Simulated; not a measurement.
# SnGeNH7 at 11 levels of theory: results, times and hardware

SnGeNH7 (SMILES [NH2][GeH2][SnH3]) has 10 atoms, and is taken here as neutral and with spin multiplicity 1. A run at the CCSD(T)/def2-TZVPP level (227 basis functions) took 2.4 min, on 4 threads of an Arm Neoverse V2. Every run below took under five minutes.

Neighbour distances include: Sn–Ge 2.60 Å, Ge–N 1.85 Å, Sn–H 1.71 Å, Ge–H 1.54 to 1.55 Å. Single points, run with an electronic-structure code. Settings: core potential. Each run used 4 threads of an Arm Neoverse V2.

| Method | Basis | Energy (hartree) | Correlation energy (hartree) | HOMO–LUMO gap (eV) | Dipole (D) | Wall time | Notes |
| --- | --- | --- | --- | --- | --- | --- | --- |
| LDA | def2-TZVPP (227 functions) | −2346.27737 | – | 4.87 | – | 0.95 s |  |
| BLYP-D4 | def2-TZVPP (227 functions) | −2350.26443 | – | 4.92 | – | 1.8 s |  |
| B97M-V | def2-TZVPP (227 functions) | −2349.89290 | – | 5.51 | – | 7.0 s |  |
| r²SCAN-D4 | def2-TZVPP (227 functions) | −2350.32331 | – | 5.58 | 1.23 | 3.6 s | also forces |
| HSE06-D4 | def2-TZVPP (227 functions) | −2349.95938 | – | 6.32 | – | 2.7 s |  |
| PBE0-D4 | def2-TZVPP (227 functions) | −2349.96473 | – | 7.09 | – | 2.5 s |  |
| r²SCANh-D4 | def2-TZVPP (227 functions) | −2350.30172 | – | 6.35 | – | 3.8 s |  |
| B2PLYP | def2-TZVPP (227 functions) | −2349.65345 | – | – | – | 4.1 s | 14 frozen orbitals |
| MP2 | def2-QZVPP (438 functions) | −2348.62169 | −1.31216 | – | – | 17 s | 14 frozen orbitals |
| RPA@PBE | def2-TZVPP (227 functions) | −2348.49158 | −1.28981 | – | – | 4.8 s | 14 frozen orbitals |
| CCSD(T) | def2-TZVPP (227 functions) | −2348.13632 | −0.87365 | – | – | 2.4 min | 14 frozen orbitals |

At the same numerical settings on the same kind of machine, B2PLYP/def2-TZVPP took about 2.3 times as long as BLYP-D4/def2-TZVPP, RPA@PBE/def2-TZVPP about 2.6 times and CCSD(T)/def2-TZVPP about 80 times. No ratio to BLYP-D4/def2-TZVPP is drawn for r²SCAN-D4/def2-TZVPP or MP2/def2-QZVPP, since the runs differ in settings.

The CCSD(T)/def2-TZVPP run was launched with `dft run in.yaml --threads 4 --pin off --events-out ev --progress --plain --max-ram 10444MiB`.

Each time is the wall time of a single run on a shared host, where other jobs can slow it. The times of the program are those of a development build of December 2026. Unless noted, its times include a search for a lower state from other starts. Results belong to these settings; their convergence is not shown here.
